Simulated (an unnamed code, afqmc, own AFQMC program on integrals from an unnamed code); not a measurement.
# What PBE and CCSD(T) cost for GeSi2H8O2

GeSi2H8O2 (SMILES [SiH3][O][GeH2][O][SiH3]) has 13 atoms, and is taken here as neutral and with spin multiplicity 1. A run at the CCSD(T)/def2-TZVPP level (306 basis functions) took 11 s in the unnamed code, on one NVIDIA H100 GPU and 2 threads of an AMD EPYC 7R13 (Zen 3).

Neighbour distances: Ge–O 1.76 Å, Si–O 1.64 Å, Ge–H 1.53 Å, Si–H 1.48 to 1.49 Å. Single points, computed with the unnamed code. Each one ran with one NVIDIA H100 GPU and 2 threads of an AMD EPYC 7R13 (Zen 3).

| Method | Basis | Energy (hartree) | Correlation energy (hartree) | HOMO–LUMO gap (eV) | Dipole (D) | Wall time | Notes |
| --- | --- | --- | --- | --- | --- | --- | --- |
| PBE-D4 | def2-TZVPP (306 functions) | −2810.66098 | – | 6.10 | 1.04 | 3.3 s | also forces |
| r²SCAN-D4 | def2-TZVPP (306 functions) | −2811.31653 | – | 6.81 | 1.08 | 4.0 s | also forces |
| PBE0-D4 | def2-TZVPP (306 functions) | −2810.78200 | – | 8.43 | – | 2.9 s |  |
| ωB97M-V | def2-TZVPP (306 functions) | −2811.23306 | – | 12.44 | 1.11 | 4.4 s | also forces |
| ωB97X-V | def2-TZVPP (306 functions) | −2811.12385 | – | 12.87 | – | 3.2 s |  |
| B2PLYP | def2-TZVPP (306 functions) | −2810.74588 | – | – | – | 5.5 s | 21 frozen orbitals |
| MP2 | def2-QZVPP (583 functions) | −2809.21802 | −1.29840 | – | – | 6.0 s | 21 frozen orbitals |
| CCSD(T) | def2-TZVPP (306 functions) | −2808.91056 | −1.06033 | – | – | 11 s | 21 frozen orbitals |

No ratio to PBE-D4/def2-TZVPP is drawn for the higher levels, because of different settings or a GPU on a shared host.

Neighbour distances: Ge–O 1.76 Å, Si–O 1.64 Å, Ge–H 1.53 Å, Si–H 1.48 to 1.49 Å. Single points, run with the unnamed code. Settings: def2-TZVPP (306 functions). Each run used 8 threads of an AMD EPYC 7B13 (Zen 3).

| Method | Energy (hartree) | Correlation energy (hartree) | HOMO–LUMO gap (eV) | Wall time | Notes |
| --- | --- | --- | --- | --- | --- |
| LDA | −2804.82611 | – | 5.90 | 1.1 s |  |
| RPA@PBE | −2809.38988 | −1.63367 | – | 3.9 s | 21 frozen orbitals |

On like hardware and at like settings, RPA@PBE took about 3.4 times as long as LDA.

Another geometry was used too. Neighbour distances: Ge–O 1.77 Å, Si–O 1.66 Å, Ge–H 1.53 Å, Si–H 1.49 to 1.50 Å. Single point, run with afqmc (an in-house AFQMC program). Settings: def2-SVP (136 functions); 32 correlated electrons; integrals made beforehand. AFQMC/CISD (phaseless, with the CISD trial state; statistical error 0.38 millihartree) result: energy −2807.92075 hartree.

The CCSD(T)/def2-TZVPP run was launched with `dft run in.yaml --threads 2 --pin off --events-out ev --progress --plain --max-ram 22528MiB --backend cuda --devices 0, --max-vram 18GiB`.

Times are wall-clock times, each measured once on a host shared with other jobs, which makes it rough. Other jobs may have used the GPU too. The unnamed code was a development build of December 2026, and later builds may differ in speed. Unless noted, its times include a search for a lower state from other starts. Results belong to these settings; their convergence is not shown here.
